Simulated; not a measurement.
# CH3Zr: results and run times by method

CH3Zr has 5 atoms, and is taken here as neutral and with spin multiplicity 4, which need not be its ground state. A run at the CCSDT(Q)/def2-SVP level (60 basis functions) finished in 14 s, on one NVIDIA H100 GPU and 2 threads of an AMD EPYC 7R13 (Zen 3). Every run below took under five minutes.

Neighbour distances: C–H 1.10 Å. No bond of normal length joins Zr and CH3, which come within 3.96 Å. The geometry need not be a minimum. Single points, computed with an electronic-structure code. Settings: def2-SVP (60 functions); core potential.

| Method | Energy (hartree) | Correlation energy (hartree) | Dipole (D) | Wall time | Hardware | Notes |
| --- | --- | --- | --- | --- | --- | --- |
| PBE | −86.63216 | – | – | 51 s | 1 thread, AMD EPYC 7R13 (Zen 3) | unrestricted |
| r²SCAN | −86.68911 | – | 1.88 | 4.0 min | 1 thread, AMD EPYC 7R13 (Zen 3) | unrestricted; also forces |
| HF | −85.95362 | – | – | 16 s | 1 thread, AMD EPYC 7R13 (Zen 3) | unrestricted |
| B3LYP | −86.71180 | – | – | 12 s | 1 thread, AMD EPYC 7R13 (Zen 3) | unrestricted |
| r²SCANh | −86.67441 | – | – | 2.5 min | 1 thread, AMD EPYC 7R13 (Zen 3) | unrestricted |
| ωB97M-V | −86.56652 | – | 0.36 | 2.6 min | 1 thread, AMD EPYC 7R13 (Zen 3) | unrestricted; also forces |
| B2PLYP | −86.47668 | – | – | 53 s | 1 thread, AMD EPYC 7R13 (Zen 3) | 5 frozen orbitals; unrestricted |
| RPA@PBE | −86.28474 | −0.37436 | – | 75 s | 1 thread, AMD EPYC 7R13 (Zen 3) | 5 frozen orbitals; unrestricted |
| SC-NEVPT2(5,5) | −86.11262 | – | – | 28 s | 1 thread, AMD EPYC 7R13 (Zen 3) | frozen core; restricted open-shell |
| CCSD(T) | −86.15680 | −0.20377 | – | 75 s | 1 thread, AMD EPYC 7R13 (Zen 3) | 5 frozen orbitals; unrestricted; also forces |
| CCSDT(Q) | −86.15881 | −0.20578 | – | 14 s | 1 × NVIDIA H100 + 2 threads, AMD EPYC 7R13 (Zen 3) | 5 frozen orbitals; unrestricted |

No ratio to PBE is drawn for the higher levels, because of different hardware or settings or searches for a lower state. ⟨S²⟩ of the unrestricted determinant reaches 4.71, against 3.75 for a pure spin state. CCSDT(Q) lies 2.01 millihartree below CCSD(T).

The CCSDT(Q) run was launched with `dft run in.yaml --threads 2 --pin off --events-out ev --progress --plain --max-ram 16896MiB --backend cuda --devices 0, --max-vram 18GiB`.

Times are wall-clock times, each measured once on a host shared with other jobs, which makes it rough. Other jobs may have used the GPU too. The times of the program are those of a development build of December 2026. Unless noted, its times include a search for a lower state from other starts. The results hold for the settings shown, and need not be converged.
